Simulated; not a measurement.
# The cost of calculations on B2NH4

B2NH4 has 7 atoms, and is taken here with a charge of −1 and with spin multiplicity 1. A run at the CCSD(T)/def2-TZVPPD level (179 basis functions) took 47 s, on 2 threads of an Arm Neoverse N1. Every run below took under a minute.

Neighbour distances: B–N 1.48 Å, B–B 1.55 Å, N–H 1.01 Å, B–H 1.20 to 1.23 Å. Single points, computed with an electronic-structure code. Settings: def2-TZVPPD (179 functions). Each run used 2 threads of an Arm Neoverse N1.

| Method | Energy (hartree) | Correlation energy (hartree) | HOMO–LUMO gap (eV) | Wall time | Notes |
| --- | --- | --- | --- | --- | --- |
| PBE-D4 | −106.69204 | – | – | 3.7 s |  |
| r²SCAN-D4 | −106.77442 | – | – | 6.5 s |  |
| B3LYP-D4 | −106.86830 | – | – | 3.6 s |  |
| PBE0-D4 | −106.70520 | – | 2.14 | 3.3 s |  |
| ωB97M-V | −106.78774 | – | – | 27 s |  |
| CCSD(T) | −106.59332 | −0.48898 | – | 47 s | 3 frozen orbitals |

At the same numerical settings on the same kind of machine, r²SCAN-D4 took about 1.8 times as long as PBE-D4, ωB97M-V about 7.1 times and CCSD(T) about 13 times. The highest filled level lies above zero in at least one run, where the extra charge is then held only by the finite basis.

The CCSD(T) run was launched with `dft run in.yaml --threads 2 --pin off --events-out ev --progress --plain --max-ram 4352MiB`.

Each time is the wall time of a single run on a shared host, where other jobs can slow it. The times of the program are those of a development build of December 2026. Unless noted, its times include a search for a lower state from other starts. The results hold for the settings shown, and need not be converged.
